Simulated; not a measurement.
# GeN3H6F at 2 levels of theory: results, times and hardware

GeN3H6F (SMILES [NH2][Ge]([NH2])([NH2])[F]) has 11 atoms, and is taken here as neutral and with spin multiplicity 3, which need not be its ground state. A run at the PBE0/def2-TZVPD level (259 basis functions) needed 54 s, on 2 threads of an Intel Xeon Platinum 8259CL (Cascade Lake).

Neighbour distances: Ge–F 1.75 Å, Ge–N 1.80 to 1.82 Å, N–H 1.01 to 1.02 Å. Single point, run with an electronic-structure code. Settings: def2-TZVPD (259 functions); unrestricted. PBE0 took 54 s on 2 threads of an Intel Xeon Platinum 8259CL (Cascade Lake). Result: energy −2344.18699 hartree.

Another geometry was used too. Neighbour distances: Ge–F 1.76 Å, Ge–N 1.80 to 1.81 Å, N–H 1.01 Å. Single point, computed with an electronic-structure code. Settings: def2-SVP (118 functions); unrestricted; no search from other starts. r²SCAN-D4 took 5.4 s on 2 threads of an Intel Xeon Platinum 8259CL (Cascade Lake). Result: energy −2343.98368 hartree.

The PBE0/def2-TZVPD run was launched with `dft run input.yaml --threads 2 --pin off --max-ram 5220MiB --events-out events.jsonl --progress --plain --runs-dir runs`.

Each time is the wall time of a single run on a host shared with other jobs, which makes it rough. The times of the program are those of a development build of December 2026. Unless noted, its times include a search for a lower state from other starts. The results hold for the settings shown, and need not be converged.
